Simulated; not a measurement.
# The cost of calculations on CH2GaO

CH2GaO (SMILES [CH2][O][Ga]) has 5 atoms, and is taken here as neutral and with spin multiplicity 2. A run at the CCSD(T)/def2-SVP level (70 basis functions) finished in 10 s, on 1 thread of an Arm Neoverse V1. Every run below took under a minute.

Neighbour distances: Ga–O 1.82 Å, C–O 1.31 Å, C–H 1.10 Å. Single points, run with an electronic-structure code. Settings: unrestricted. Hardware for each run: 1 thread of an Arm Neoverse V1.
- PBE0 (def2-TZVPD, 149 functions; also forces): 8.4 s; energy −2039.01783 hartree, dipole 0.82 D
- MP2 (def2-TZVPP, 138 functions; 11 frozen orbitals): 6.6 s; energy −2037.75018 hartree, correlation energy −0.58001 hartree
- CCSD(T) (def2-SVP, 70 functions; 11 frozen orbitals): 10 s; energy −2037.30688 hartree, correlation energy −0.52234 hartree

No ratio to PBE0/def2-TZVPD is drawn for MP2/def2-TZVPP or CCSD(T)/def2-SVP, since the runs differ in settings.

Another geometry was used too. Neighbour distances: Ga–O 1.77 Å, C–O 1.34 Å, C–H 1.07 Å. Single point, run with an electronic-structure code. Settings: def2-SVP (70 functions); unrestricted; no search from other starts. r²SCAN-D4 took 2.9 s on 1 thread of an Arm Neoverse V1. Result: energy −2038.94994 hartree.

The CCSD(T)/def2-SVP run was launched with `dft run input.yaml --threads 1 --pin off --max-ram 2610MiB --events-out events.jsonl --progress --plain --runs-dir runs`.

Times are wall-clock times, each measured once on a host shared with other jobs, which makes it rough. The program was a development build of December 2026, and later builds may differ in speed. Unless noted, its times include a search for a lower state from other starts. The results hold for the settings shown, and need not be converged.
